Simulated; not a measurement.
What HF and r²SCAN cost for C6H6BN

C6H6BN (SMILES BC1=CCC=C1C#N) has 14 atoms, and is taken here as neutral and with spin multiplicity 1. A run at the r²SCAN-D4/def2-SVP level (142 basis functions) needed 2.4 s, on 2 threads of an Intel Xeon 6975P-C (Granite Rapids). Every run below took under ten seconds.

Neighbour distances include: C–N 1.15 Å, C–C 1.35 to 1.49 Å, B–C 1.54 Å, C–H 1.07 to 1.09 Å. Single points, computed with an electronic-structure code. Each run used 2 threads of an Intel Xeon 6975P-C (Granite Rapids).

Method     Basis                     Energy (hartree)  HOMO–LUMO gap (eV)  Wall time  Notes
r²SCAN-D4  def2-SVP (142 functions)  −311.36064        3.38                2.4 s      no search from other starts
HF         STO-3G (46 functions)     −305.96102        –                   0.26 s

No cost ratio is given, since the runs differ in settings.

The r²SCAN-D4/def2-SVP run was launched with:
    dft run input.yaml --threads 2 --pin off --max-ram 5220MiB --events-out events.jsonl --progress --plain --runs-dir runs

Each time is the wall time of a single run on a host shared with other jobs, which makes it rough. The times of the program are those of a development build of December 2026. Unless noted, its times include a search for a lower state from other starts. Results belong to these settings; their convergence is not shown here.
